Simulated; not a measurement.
# What HF and r²SCAN cost for CaSiH3OI

CaSiH3OI has 7 atoms, and is taken here as neutral and with spin multiplicity 1. A run at the r²SCAN-D4/def2-SVP level (97 basis functions) needed 4.5 s, on 1 thread of an Arm Neoverse V1. Every run below took under ten seconds.

Neighbour distances include: Ca–I 2.88 Å, Ca–Si 2.86 Å, Ca–O 2.65 Å, Si–O 1.64 Å. Single points, run with an electronic-structure code. Hardware for each run: 1 thread of an Arm Neoverse V1.

| Method | Basis | Energy (hartree) | Wall time | Notes |
| --- | --- | --- | --- | --- |
| r²SCAN-D4 | def2-SVP (97 functions) | −1341.62876 | 4.5 s | no search from other starts; core potential |
| HF | STO-3G (57 functions) | −7881.84276 | 0.80 s |  |

No ratio is drawn from the two times, since the runs differ in settings.

The r²SCAN-D4/def2-SVP run was launched with `dft run input.yaml --threads 1 --pin off --max-ram 2610MiB --events-out events.jsonl --progress --plain --runs-dir runs`.

Each time is the wall time of a single run on a host shared with other jobs, which makes it rough. The program was a development build of December 2026, and later builds may differ in speed. Unless noted, its times include a search for a lower state from other starts. Results belong to these settings; their convergence is not shown here.
